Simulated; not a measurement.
The cost of calculations on InPH6

InPH6 has 8 atoms, and is taken here with a charge of −1 and with spin multiplicity 2. A run at the MP2/def2-TZVP level (123 basis functions) finished in 2.5 s, on 1 thread of an Arm Neoverse V2.

Neighbour distances: In–H 1.79 Å, P–H 1.43 Å. No bond of normal length joins PH3 and InH3, which come within 15.68 Å. Single points, computed with an electronic-structure code. Settings: def2-TZVP (123 functions); unrestricted; core potential. Each one ran with 1 thread of an Arm Neoverse V2.

Method   Energy (hartree)  Correlation energy (hartree)  Wall time  Notes
PBE      −534.88363        –                             13 s
r²SCAN   −535.09738        –                             38 s
HF       −533.39766        –                             1.8 s
B3LYP    −535.16177        –                             5.4 s
ωB97M-V  −534.95347        –                             17 s
MP2      −533.85908        −0.46141                      2.5 s      9 frozen orbitals

No ratio to PBE is drawn for the higher levels, because of searches for a lower state.

The MP2 run was launched with:
    dft run in.yaml --threads 1 --pin off --max-ram 3480MiB --events-out events.jsonl --progress --plain --runs-dir runs

Each time is the wall time of a single run on a shared host, where other jobs can slow it. The times of the program are those of a development build of December 2026. Unless noted, its times include a search for a lower state from other starts. The results hold for the settings shown, and need not be converged.
